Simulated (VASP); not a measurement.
# The cost of calculations on PmC

The system is a crystal of composition PmC. A run at the r²SCAN level (2 atoms, 12×12×12 k mesh) finished in 11 min in VASP, with 1 MPI rank on an Intel Xeon.

Cell: 2 atoms, space group Fm-3m, edges of 3.678 Å, angles of 60°, 17.59 Å³ per atom. Single points with populations, run with VASP 6.6.1. Settings: spin-polarised. Each one ran with 1 MPI rank on an Intel Xeon.
- PBE (plane waves to 600 eV with PAW (C, Pm); 6×6×6 mesh): 55 s; no gap, pressure 0.3 GPa, net moment 3.38 μB
- r²SCAN (plane waves to 800 eV with PAW (C, Pm); 12×12×12 mesh): 11 min; no gap, pressure −0.5 GPa, net moment 3.15 μB

No ratio is drawn from the two times, since the runs differ in settings. The time of r²SCAN includes a first step with PBE, which took 3.5 min.

Each step of the r²SCAN run was launched with `mpirun -np 1 vasp_std > vasp.out`.

Each time is the wall time of a single run on a shared host, where other jobs can slow it. Some runs may not have reached the lowest state. The results hold for the settings shown, and need not be converged.
